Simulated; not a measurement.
# Timings for CH3AlGaSi: HF and r²SCAN

CH3AlGaSi (SMILES [AlH2][Si][CH][Ga]) has 7 atoms, and is taken here as neutral and with spin multiplicity 2. A run at the r²SCAN-D4/def2-SVP level (97 basis functions) finished in 3.6 s, on 2 threads of an Intel Xeon Platinum 8375C (Ice Lake). Every run below took under a minute.

Neighbour distances include: Ga–C 2.12 Å, Al–Si 2.42 Å, Si–C 1.78 Å, Al–H 1.58 to 1.61 Å. Single points, computed with an electronic-structure code. Settings: unrestricted. Each one ran with 2 threads of an Intel Xeon Platinum 8375C (Ice Lake).
- r²SCAN-D4 (def2-SVP, 97 functions; no search from other starts): 3.6 s; energy −2496.04703 hartree
- HF (STO-3G, 44 functions): 11 s; energy −2464.61256 hartree

No ratio is drawn from the two times, since the runs differ in settings. ⟨S²⟩ of the unrestricted determinant reaches 2.48, against 0.75 for a pure spin state.

The r²SCAN-D4/def2-SVP run was launched with `dft run input.yaml --threads 2 --pin off --max-ram 4350MiB --events-out events.jsonl --progress --plain --runs-dir runs`.

Each time is the wall time of a single run on a shared host, where other jobs can slow it. The program was a development build of December 2026, and later builds may differ in speed. Unless noted, its times include a search for a lower state from other starts. Results belong to these settings; their convergence is not shown here.
